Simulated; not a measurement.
# What PBE and CCSD(T) cost for Si3S5

Si3S5 has 8 atoms, and is taken here as neutral and with spin multiplicity 1. A run at the CCSD(T)/def2-SVP level (144 basis functions) took 15 s, on 4 threads of an Arm Neoverse V2, building on an earlier run.

Neighbour distances: Si–S 1.96 to 2.22 Å. Single points, run with an electronic-structure code. Settings: no search from other starts; started from an earlier run. Each run used 4 threads of an Arm Neoverse V2.

| Method | Basis | Energy (hartree) | Correlation energy (hartree) | HOMO–LUMO gap (eV) | Dipole (D) | Wall time | Notes |
| --- | --- | --- | --- | --- | --- | --- | --- |
| PBE-D4 | def2-TZVP (296 functions) | −2858.54705 | – | 2.52 | 3.67 | 6.0 s | also forces |
| r²SCAN-D4 | def2-TZVP (296 functions) | −2859.59948 | – | 2.81 | – | 12 s |  |
| HSE06-D4 | def2-TZVP (296 functions) | −2858.71523 | – | 3.57 | – | 11 s |  |
| PBE0-D4 | def2-TZVP (296 functions) | −2858.77006 | – | 4.33 | – | 12 s |  |
| r²SCANh-D4 | def2-TZVP (296 functions) | −2859.58287 | – | 3.49 | – | 17 s |  |
| B2PLYP | def2-TZVP (296 functions) | −2858.80133 | – | – | – | 16 s | 40 frozen orbitals |
| MP2 | def2-TZVP (296 functions) | −2855.93143 | −1.14367 | – | – | 10 s | 40 frozen orbitals |
| CCSD(T) | def2-SVP (144 functions) | −2854.75874 | −0.98121 | – | – | 15 s | 40 frozen orbitals |

No ratio to PBE-D4/def2-TZVP is drawn for the higher levels, since the runs differ in settings.

The CCSD(T)/def2-SVP run was launched with `dft run in.yaml --threads 4 --pin off --events-out ev --progress --plain --max-ram 4787MiB`.

Each time is the wall time of a single run on a host shared with other jobs, which makes it rough. The program was a development build of December 2026, and later builds may differ in speed. Results belong to these settings; their convergence is not shown here.
